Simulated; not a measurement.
# CH3ClN2: results and run times by method

CH3ClN2 (SMILES N=C(N)Cl) has 7 atoms, and is taken here as neutral and with spin multiplicity 1. A run at the CCSD(T)/def2-TZVPP level (177 basis functions) finished in 26 s, on 2 threads of an Intel Xeon Platinum 8581C (Emerald Rapids). Every run below took under a minute.

Neighbour distances: C–Cl 1.77 Å, C–N 1.25 to 1.36 Å, N–H 1.00 to 1.01 Å. Single points, run with an electronic-structure code. Each run used 2 threads of an Intel Xeon Platinum 8581C (Emerald Rapids).

| Method | Basis | Energy (hartree) | Correlation energy (hartree) | HOMO–LUMO gap (eV) | Dipole (D) | Wall time | Notes |
| --- | --- | --- | --- | --- | --- | --- | --- |
| LDA | def2-TZVPP (177 functions) | −606.96510 | – | 5.69 | – | 0.80 s |  |
| revPBE-D4 | def2-TZVPP (177 functions) | −609.58705 | – | 5.75 | – | 1.3 s |  |
| B97M-V | def2-TZVPP (177 functions) | −609.55557 | – | 6.40 | – | 3.8 s |  |
| r²SCAN-D4 | def2-TZVPP (177 functions) | −609.58313 | – | 6.25 | 1.91 | 2.6 s | also forces |
| HSE06-D4 | def2-TZVPP (177 functions) | −609.35922 | – | 7.31 | – | 2.0 s |  |
| PBE0-D4 | def2-TZVPP (177 functions) | −609.37470 | – | 8.10 | – | 1.8 s |  |
| ωB97X-V | def2-TZVPP (177 functions) | −609.57510 | – | 12.72 | – | 4.0 s |  |
| B2PLYP | def2-TZVPP (177 functions) | −609.44445 | – | – | – | 3.2 s | 8 frozen orbitals |
| MP2 | def2-QZVPP (331 functions) | −608.92407 | −0.82194 | – | – | 10 s | 8 frozen orbitals |
| RPA@PBE | def2-TZVPP (177 functions) | −609.24141 | −1.20489 | – | – | 2.9 s | 8 frozen orbitals |
| CCSD(T) | def2-TZVPP (177 functions) | −608.90574 | −0.82319 | – | – | 26 s | 8 frozen orbitals |

At the same numerical settings on the same kind of machine, B2PLYP/def2-TZVPP took about 2.5 times as long as revPBE-D4/def2-TZVPP, RPA@PBE/def2-TZVPP about 2.3 times and CCSD(T)/def2-TZVPP about 21 times. No ratio to revPBE-D4/def2-TZVPP is drawn for r²SCAN-D4/def2-TZVPP or MP2/def2-QZVPP, since the runs differ in settings.

The CCSD(T)/def2-TZVPP run was launched with `dft run in.yaml --threads 2 --pin off --events-out ev --progress --plain --max-ram 4352MiB`.

Each time is the wall time of a single run on a shared host, where other jobs can slow it. The program was a development build of December 2026, and later builds may differ in speed. Unless noted, its times include a search for a lower state from other starts. The results hold for the settings shown, and need not be converged.
